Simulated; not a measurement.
The cost of calculations on C10H24Sn

C10H24Sn has 35 atoms, and is taken here as neutral and with spin multiplicity 3, which need not be its ground state. A run at the PBE0-D4/def2-SVP level (286 basis functions) took 9.5 s, on 4 threads of an AMD EPYC 9R45 (Zen 5). Every run below took under a minute.

Neighbour distances: Sn–C 2.19 Å, C–C 1.53 to 1.54 Å, C–H 1.11 Å. Single points, run with an electronic-structure code. Settings: def2-SVP (286 functions); unrestricted; no search from other starts; core potential. Each one ran with 4 threads of an AMD EPYC 9R45 (Zen 5).

Method     Energy (hartree)  Wall time  Notes
PBE-D4     −608.74678        7.5 s      started from an earlier run
r²SCAN-D4  −609.11510        12 s       started from an earlier run
PBE0-D4    −608.82621        9.5 s

No ratio to PBE-D4 is drawn for r²SCAN-D4 or PBE0-D4, because of different settings or a start from an earlier run.

The PBE0-D4 run was launched with:
    dft run in.yaml --threads 4 --pin off --events-out ev --progress --plain --max-ram 6963MiB

Each time is the wall time of a single run on a host shared with other jobs, which makes it rough. The program was a development build of December 2026, and later builds may differ in speed. Results belong to these settings; their convergence is not shown here.
